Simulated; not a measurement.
# What r²SCAN and CCSD(T) cost for C3H8B2O

C3H8B2O (SMILES BC1(B)CCO1) has 14 atoms, and is taken here as neutral and with spin multiplicity 1. A run at the CCSD(T)/def2-SVP level (124 basis functions) needed 11 s, on 2 threads of an Intel Xeon 6975P-C (Granite Rapids).

Neighbour distances include: C–O 1.43 to 1.47 Å, C–C 1.54 to 1.59 Å, B–C 1.55 Å, C–H 1.10 to 1.11 Å. Single points, run with an electronic-structure code. Each one ran with 2 threads of an Intel Xeon 6975P-C (Granite Rapids).

| Method | Basis | Energy (hartree) | Correlation energy (hartree) | Wall time | Notes |
| --- | --- | --- | --- | --- | --- |
| MP2 | def2-TZVPP (298 functions) | −243.42362 | −0.93312 | 8.1 s | 6 frozen orbitals |
| CCSD(T) | def2-SVP (124 functions) | −243.06261 | −0.84642 | 11 s | 6 frozen orbitals |

No cost ratio is given, since the runs differ in settings.

Another geometry was used too. Neighbour distances include: C–O 1.42 to 1.47 Å, C–C 1.53 to 1.56 Å, B–C 1.57 Å, C–H 1.09 to 1.10 Å. Single point, computed with an electronic-structure code. Settings: def2-SVP (124 functions); no search from other starts. r²SCAN-D4 took 1.5 s on 2 threads of an Intel Xeon 6975P-C (Granite Rapids). Result: energy −243.61590 hartree, HOMO–LUMO gap 2.21 eV.

The CCSD(T)/def2-SVP run was launched with `dft run input.yaml --threads 2 --pin off --max-ram 5220MiB --events-out events.jsonl --progress --plain --runs-dir runs`.

Each time is the wall time of a single run on a shared host, where other jobs can slow it. The program was a development build of December 2026, and later builds may differ in speed. Unless noted, its times include a search for a lower state from other starts. The results hold for the settings shown, and need not be converged.
